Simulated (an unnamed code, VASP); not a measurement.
# ScBiO3: results and run times by method

The system is a crystal of composition ScBiO3. A relaxation of cell and atoms at the r²SCAN+rVV10 level (10 atoms, 6×6×6 k mesh) finished in 1.8 min in the unnamed code, on 4 threads of an AMD EPYC 7R43 (Zen 3).

Starting cell: 10 atoms, space group R-3, edges of 5.891 Å, angles of 57.6°, 13.64 Å³ per atom. Relaxation of cell and atoms, computed with the unnamed code. Further output: fields on a grid. Settings: plane waves to 500 eV with PAW; a 6×6×6 k mesh; no spin polarisation. r²SCAN+rVV10 took 1.8 min on 4 threads of an AMD EPYC 7R43 (Zen 3). Result: relaxed volume 13.58 Å³/atom, gap 2.70 eV.

Another cell: 10 atoms, space group R-3, edges of 5.672, 5.673 and 5.890 Å, angles of 90°, 118.8° and 120°, 13.65 Å³ per atom. Single point with forces, stress and fields on a grid, run with VASP 6.6.1. Settings: plane waves to 600 eV with PAW (Bi_d, O, Sc_sv); a 6×4×4 k mesh; no spin polarisation. PBEsol result: gap 2.20 eV, pressure 0.4 GPa, largest force 0.043 eV/Å.

The r²SCAN+rVV10 run was launched with `dft run input.yaml --threads 4 --pin off --max-ram 4608MiB --backend cpu --events-out ev --progress --plain --runs-dir out`.

Each time is the wall time of a single run on a host shared with other jobs, which makes it rough. The unnamed code was a development build of December 2026, and later builds may differ in speed. Gaps are read on the k mesh, which can miss the band edges. The results hold for the settings shown, and need not be converged.
